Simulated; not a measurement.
Timings for C3H8OSi: BLYP, CCSD(T) and more

C3H8OSi (SMILES CC([SiH3])=CO) has 13 atoms, and is taken here as neutral and with spin multiplicity 1. A run at the CCSD(T)/def2-TZVPP level (278 basis functions) took 3.9 min, on 4 threads of an Arm Neoverse V2.

Neighbour distances include: Si–C 1.85 Å, C–O 1.36 Å, C–C 1.33 to 1.50 Å, Si–H 1.49 Å. Single points, computed with an electronic-structure code. Each one ran with 4 threads of an Arm Neoverse V2.

Method      Basis                       Energy (hartree)  Correlation energy (hartree)  HOMO–LUMO gap (eV)  Dipole (D)  Wall time  Notes
BLYP-D4     def2-TZVPP (278 functions)  −483.85123        –                             4.94                –           2.4 s
revPBE-D4   def2-TZVPP (278 functions)  −483.82055        –                             4.97                –           2.3 s
B97M-V      def2-TZVPP (278 functions)  −483.81785        –                             5.46                –           11 s
r²SCAN-D4   def2-TZVPP (278 functions)  −483.77504        –                             5.36                2.05        5.5 s      also forces
HSE06-D4    def2-TZVPP (278 functions)  −483.55062        –                             6.31                –           3.6 s
PBE0-D4     def2-TZVPP (278 functions)  −483.56858        –                             7.09                –           3.2 s
r²SCANh-D4  def2-TZVPP (278 functions)  −483.76405        –                             6.16                –           6.0 s
PBE-QIDH    def2-TZVPP (278 functions)  −483.44706        –                             –                   –           7.0 s      9 frozen orbitals
MP2         def2-QZVPP (538 functions)  −483.06649        −0.92723                      –                   –           34 s       9 frozen orbitals
RPA@PBE     def2-TZVPP (278 functions)  −483.51304        −1.45167                      –                   –           7.0 s      9 frozen orbitals
CCSD(T)     def2-TZVPP (278 functions)  −483.07292        −0.95175                      –                   –           3.9 min    9 frozen orbitals

With matching settings and hardware, PBE-QIDH/def2-TZVPP took about 2.9 times as long as BLYP-D4/def2-TZVPP, RPA@PBE/def2-TZVPP about 2.9 times and CCSD(T)/def2-TZVPP about 97 times. No ratio to BLYP-D4/def2-TZVPP is drawn for r²SCAN-D4/def2-TZVPP or MP2/def2-QZVPP, since the runs differ in settings.

The CCSD(T)/def2-TZVPP run was launched with:
    dft run in.yaml --threads 4 --pin off --events-out ev --progress --plain --max-ram 10444MiB

Times are wall-clock times, each measured once on a host shared with other jobs, which makes it rough. The program was a development build of December 2026, and later builds may differ in speed. Unless noted, its times include a search for a lower state from other starts. Results belong to these settings; their convergence is not shown here.
